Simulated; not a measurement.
# The cost of calculations on CdS2

The system is a periodic cell of composition CdS2. A relaxation of cell and atoms at the r²SCAN+rVV10 level (6 atoms, 6×6×4 k mesh) took 82 s, on 2 threads of an Arm Neoverse V2. Every run below took under five minutes.

Starting cell: 6 atoms, edges of 4.104, 4.104 and 10.401 Å, angles of 113.1°, 113.1° and 59.2°, 22.39 Å³ per atom. Relaxation of cell and atoms, computed with an electronic-structure code. Settings: plane waves to 500 eV with PAW; a 6×6×4 k mesh; no spin polarisation. r²SCAN+rVV10 took 82 s on 2 threads of an Arm Neoverse V2. Result: relaxed volume 22.62 Å³/atom, gap 0.11 eV.

Starting cell: 6 atoms, edges of 4.105, 4.116 and 10.443 Å, angles of 114.4°, 114° and 58.4°, 22.12 Å³ per atom. Relaxation of cell and atoms, run with an electronic-structure code. Further output: fields on a grid. Settings: plane waves to 420 eV with PAW; a 6×6×2 k mesh; no spin polarisation. PBEsol took 40 s on 2 threads of an Arm Neoverse V2. Result: relaxed volume 22.39 Å³/atom, no gap.

The r²SCAN+rVV10 run was launched with `dft run input.yaml --threads 2 --pin off --max-ram 2211MiB --backend cpu --events-out ev --progress --plain --runs-dir out`.

Times are wall-clock times, each measured once on a shared host, where other jobs can slow it. The times of the program are those of a development build of December 2026. Gaps are read on the k mesh, which can miss the band edges. The results hold for the settings shown, and need not be converged.
